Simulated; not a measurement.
# The cost of calculations on CH7BN

CH7BN has 10 atoms, and is taken here as neutral and with spin multiplicity 2. A run at the B3LYP/def2-TZVP level (135 basis functions) took 4.2 s, on 1 thread of an Arm Neoverse V2.

Neighbour distances include: C–N 1.42 Å, B–N 1.67 Å, N–H 1.02 Å, C–H 1.09 Å. Single points, run with an electronic-structure code. Settings: def2-TZVP (135 functions); unrestricted. Each one ran with 1 thread of an Arm Neoverse V2.
- PBE: 3.6 s; energy −121.71138 hartree
- B3LYP: 4.2 s; energy −121.90417 hartree

No cost ratio is given, because of searches for a lower state.

The B3LYP run was launched with `dft run input.yaml --threads 1 --pin off --max-ram 3480MiB --events-out events.jsonl --progress --plain --runs-dir runs`.

Times are wall-clock times, each measured once on a shared host, where other jobs can slow it. The program was a development build of December 2026, and later builds may differ in speed. Unless noted, its times include a search for a lower state from other starts. The results hold for the settings shown, and need not be converged.
